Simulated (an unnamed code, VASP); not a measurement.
# Timings for MgPt2Se3: PBEsol and r²SCAN

The system is a crystal of composition MgPt2Se3. A relaxation of cell and atoms at the r²SCAN+rVV10 level (6 atoms, 8×8×8 k mesh) finished in 2.4 min in the unnamed code, on 2 threads of an AMD EPYC 7R13 (Zen 3).

Starting cell: 6 atoms, space group Immm, edges of 6.305 Å, angles of 143.9°, 130.3° and 62.9°, 18.54 Å³ per atom. Relaxation of cell and atoms, run with the unnamed code. Settings: plane waves to 500 eV with PAW; an 8×8×8 k mesh; no spin polarisation. r²SCAN+rVV10 took 2.4 min on 2 threads of an AMD EPYC 7R13 (Zen 3). Result: relaxed volume 18.64 Å³/atom, no gap.

The cell is the same as at the start above. Single point with forces, stress and fields on a grid, run with VASP 6.6.1. Settings: plane waves to 600 eV with PAW (Mg, Pt, Se); a 6×6×6 k mesh; no spin polarisation; PBEsol. Result: no gap, pressure 0.1 GPa, largest force 0.012 eV/Å.

The r²SCAN+rVV10 run was launched with `dft run input.yaml --threads 2 --pin off --max-ram 20275MiB --backend cpu --events-out ev --progress --plain --runs-dir out`.

Times are wall-clock times, each measured once on a host shared with other jobs, which makes it rough. The times of the unnamed code are those of a development build of December 2026. The results hold for the settings shown, and need not be converged.
